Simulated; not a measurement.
C3H8ClGaO at 2 levels of theory: results, times and hardware

C3H8ClGaO (SMILES CO[CH2][GaH-]1[CH2][Cl+]1) has 14 atoms, and is taken here as neutral and with spin multiplicity 1. A run at the r²SCAN-D4/def2-SVP level (146 basis functions) took 4.8 s, on 2 threads of an Arm Neoverse V1.

Neighbour distances include: Ga–Cl 2.39 Å, Ga–C 2.03 to 2.07 Å, C–Cl 1.84 Å, C–O 1.39 to 1.42 Å. Single points, computed with an electronic-structure code. Each one ran with 2 threads of an Arm Neoverse V1.

Method     Basis                     Energy (hartree)  HOMO–LUMO gap (eV)  Wall time  Notes
r²SCAN-D4  def2-SVP (146 functions)  −2578.67709       4.62                4.8 s      no search from other starts
HF         STO-3G (55 functions)     −2546.14413       –                   0.50 s

No ratio is drawn from the two times, since the runs differ in settings.

The r²SCAN-D4/def2-SVP run was launched with:
    dft run input.yaml --threads 2 --pin off --max-ram 5220MiB --events-out events.jsonl --progress --plain --runs-dir runs

Times are wall-clock times, each measured once on a host shared with other jobs, which makes it rough. The program was a development build of December 2026, and later builds may differ in speed. Unless noted, its times include a search for a lower state from other starts. The results hold for the settings shown, and need not be converged.
